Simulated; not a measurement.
# What HF and r²SCAN cost for BSnSiH7

BSnSiH7 has 10 atoms, and is taken here as neutral and with spin multiplicity 1. A run at the r²SCAN-D4/def2-SVP level (93 basis functions) needed 0.97 s, on 2 threads of an Intel Xeon 6975P-C (Granite Rapids). Every run below took under ten seconds.

Neighbour distances: B–Si 2.01 Å, Si–H 1.47 to 1.59 Å, B–H 1.19 to 1.27 Å. No bond of normal length joins BSiH6, Sn and H, which come within 2.17 Å. Single points, run with an electronic-structure code. Each run used 2 threads of an Intel Xeon 6975P-C (Granite Rapids).

| Method | Basis | Energy (hartree) | HOMO–LUMO gap (eV) | Wall time | Notes |
| --- | --- | --- | --- | --- | --- |
| r²SCAN-D4 | def2-SVP (93 functions) | −532.62998 | 1.36 | 0.97 s | no search from other starts; core potential |
| HF | STO-3G (48 functions) | −6277.07343 | – | 0.28 s |  |

No ratio is drawn from the two times, since the runs differ in settings.

The r²SCAN-D4/def2-SVP run was launched with `dft run input.yaml --threads 2 --pin off --max-ram 4350MiB --events-out events.jsonl --progress --plain --runs-dir runs`.

Times are wall-clock times, each measured once on a shared host, where other jobs can slow it. The times of the program are those of a development build of December 2026. Unless noted, its times include a search for a lower state from other starts. The results hold for the settings shown, and need not be converged.
